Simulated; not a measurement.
# Timings for C3H7Be: r²SCAN, CCSD(T) and more

C3H7Be has 11 atoms, and is taken here as neutral and with spin multiplicity 2. A run at the CCSD(T)/def2-SVP level (86 basis functions) finished in 13 s, on 2 threads of an Intel Xeon Platinum 8488C (Sapphire Rapids).

Neighbour distances: C–C 1.43 Å, Be–C 1.69 to 1.83 Å, C–H 1.10 to 1.11 Å. Single points, computed with an electronic-structure code. Settings: unrestricted. Each run used 2 threads of an Intel Xeon Platinum 8488C (Sapphire Rapids).
- PBE0 (def2-TZVPD, 196 functions; also forces): 6.3 s; energy −133.09527 hartree, dipole 1.11 D
- MP2 (def2-TZVPP, 210 functions; 3 frozen orbitals): 4.5 s; energy −132.90132 hartree, correlation energy −0.58878 hartree
- CCSD(T) (def2-SVP, 86 functions; 3 frozen orbitals): 13 s; energy −132.67684 hartree, correlation energy −0.51564 hartree

No ratio to PBE0/def2-TZVPD is drawn for MP2/def2-TZVPP or CCSD(T)/def2-SVP, since the runs differ in settings.

Another geometry was used too. Neighbour distances: C–C 1.44 Å, Be–C 1.74 to 1.81 Å, C–H 1.08 to 1.09 Å. Single point, run with an electronic-structure code. Settings: def2-SVP (86 functions); unrestricted; no search from other starts. r²SCAN-D4 took 1.2 s on 2 threads of an Intel Xeon Platinum 8488C (Sapphire Rapids). Result: energy −133.02743 hartree.

The CCSD(T)/def2-SVP run was launched with `dft run input.yaml --threads 2 --pin off --max-ram 4350MiB --events-out events.jsonl --progress --plain --runs-dir runs`.

Times are wall-clock times, each measured once on a host shared with other jobs, which makes it rough. The times of the program are those of a development build of December 2026. Unless noted, its times include a search for a lower state from other starts. The results hold for the settings shown, and need not be converged.
